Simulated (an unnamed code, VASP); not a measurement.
# What r²SCAN cost for Ru2C5

The system is a crystal of composition Ru2C5. A run at the r²SCAN level (7 atoms, 8×8×6 k mesh) finished in 36 s in the unnamed code, on 1 thread of an Intel Xeon Platinum 8259CL (Cascade Lake).

Starting cell: 7 atoms, space group P4mm, edges of 3.622, 3.622 and 6.285 Å, angles of 90°, 11.78 Å³ per atom. Relaxation of cell and atoms, run with VASP 6.6.1. Settings: plane waves to 600 eV with PAW (C, Ru_pv); an 8×8×6 k mesh; no spin polarisation; PBE. Result: relaxed volume 11.78 Å³/atom, no gap.

Another cell: 7 atoms, space group P4mm, edges of 3.621, 3.621 and 6.404 Å, angles of 90°, 12.00 Å³ per atom. Single point with forces and stress, computed with the unnamed code. Settings: plane waves to 500 eV with PAW; an 8×8×6 k mesh; no spin polarisation. r²SCAN took 36 s on 1 thread of an Intel Xeon Platinum 8259CL (Cascade Lake). Result: no gap, pressure −3.3 GPa, largest force 0.171 eV/Å.

The r²SCAN run was launched with `dft run input.yaml --threads 1 --pin off --max-ram 2560MiB --backend cpu --events-out ev --progress --plain --runs-dir out`.

Each time is the wall time of a single run on a host shared with other jobs, which makes it rough. The unnamed code was a development build of December 2026, and later builds may differ in speed. The results hold for the settings shown, and need not be converged.
